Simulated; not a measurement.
# How long does HSE06 take for Li8Nb8O25?

The system is a supercell of composition Li8Nb8O25 with a charge of −1 per cell. A run at the HSE06 level (41 atoms, 1×1×1 shifted k mesh) took 64 s, on 8 threads of an Intel Xeon 6975P-C (Granite Rapids), building on an earlier run.

Cell: 41 atoms, edges of 5.550, 11.101 and 11.101 Å, angles of 55.7°, 10.63 Å³ per atom. Single points with forces, computed with an electronic-structure code. Settings: a 1×1×1 shifted k mesh; spin-polarised; total moment held. Each one ran with 8 threads of an Intel Xeon 6975P-C (Granite Rapids).
- PBE (plane waves to 550 eV with PAW (an earlier set)): 6.6 s; gap 1.28 eV, largest force 0.030 eV/Å, net moment 1.00 μB
- r²SCAN (plane waves to 500 eV with PAW (an earlier set)): 11 s; gap 2.01 eV, largest force 0.263 eV/Å, net moment 1.00 μB
- HSE06 (plane waves to 420 eV with PAW (an earlier set); started from an earlier run; also populations, field gradients and analysis of states): 64 s; gap 3.46 eV, largest force 0.751 eV/Å, net moment 1.00 μB

No ratio to PBE is drawn for r²SCAN or HSE06, since the runs differ in settings.

The HSE06 run was launched with `dft run input.yaml --threads 8 --pin off --max-ram 18841MiB --backend cpu --events-out ev --progress --plain --runs-dir out`.

Each time is the wall time of a single run on a shared host, where other jobs can slow it. The program was a development build of December 2026, and later builds may differ in speed. With spin, its times can include a search for a lower state. Gaps lie between the cell's highest filled and lowest empty level on the k mesh. The 1×1×1 mesh is coarse, and a denser one would cost more. Results belong to these settings; their convergence is not shown here.
